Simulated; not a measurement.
# The cost of calculations on C6H6F2

C6H6F2 (SMILES FC12C=CCC1(F)C2) has 14 atoms, and is taken here as neutral and with spin multiplicity 1. A run at the r²SCAN-D4/def2-SVP level (142 basis functions) needed 1.9 s, on 4 threads of an Arm Neoverse V1.

Neighbour distances: C–F 1.36 Å, C–C 1.33 to 1.52 Å, C–H 1.07 to 1.09 Å. Single points, run with an electronic-structure code. Each one ran with 4 threads of an Arm Neoverse V1.
- r²SCAN-D4 (def2-SVP, 142 functions; no search from other starts): 1.9 s; energy −431.31942 hartree
- HF (STO-3G, 46 functions): 0.20 s; energy −423.94105 hartree

No cost ratio is given, since the runs differ in settings.

The r²SCAN-D4/def2-SVP run was launched with `dft run input.yaml --threads 4 --pin off --max-ram 7830MiB --events-out events.jsonl --progress --plain --runs-dir runs`.

Each time is the wall time of a single run on a host shared with other jobs, which makes it rough. The times of the program are those of a development build of December 2026. Unless noted, its times include a search for a lower state from other starts. Results belong to these settings; their convergence is not shown here.
